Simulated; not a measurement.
# What r²SCAN and CCSD(T) cost for C4H10O2S

C4H10O2S (SMILES COC(CS)OC) has 17 atoms, and is taken here as neutral and with spin multiplicity 1. A run at the CCSD(T)/def2-SVP level (152 basis functions) needed 41 s, on 4 threads of an Arm Neoverse V2. Every run below took under a minute.

Neighbour distances include: C–S 1.82 Å, C–O 1.39 to 1.41 Å, C–C 1.52 Å, S–H 1.35 Å. Single points, computed with an electronic-structure code. Each run used 4 threads of an Arm Neoverse V2.
- MP2 (def2-TZVPP, 368 functions; 11 frozen orbitals): 11 s; energy −706.00263 hartree, correlation energy −1.34600 hartree
- CCSD(T) (def2-SVP, 152 functions; 11 frozen orbitals): 41 s; energy −705.34062 hartree, correlation energy −1.17719 hartree

No cost ratio is given, since the runs differ in settings.

Another geometry was used too. Neighbour distances include: C–S 1.81 Å, C–O 1.40 to 1.41 Å, C–C 1.53 Å, S–H 1.33 Å. Single point, run with an electronic-structure code. Settings: def2-SVP (152 functions); no search from other starts. r²SCAN-D4 took 1.9 s on 4 threads of an Arm Neoverse V2. Result: energy −706.50057 hartree.

The CCSD(T)/def2-SVP run was launched with `dft run input.yaml --threads 4 --pin off --max-ram 7830MiB --events-out events.jsonl --progress --plain --runs-dir runs`.

Each time is the wall time of a single run on a host shared with other jobs, which makes it rough. The program was a development build of December 2026, and later builds may differ in speed. Unless noted, its times include a search for a lower state from other starts. Results belong to these settings; their convergence is not shown here.
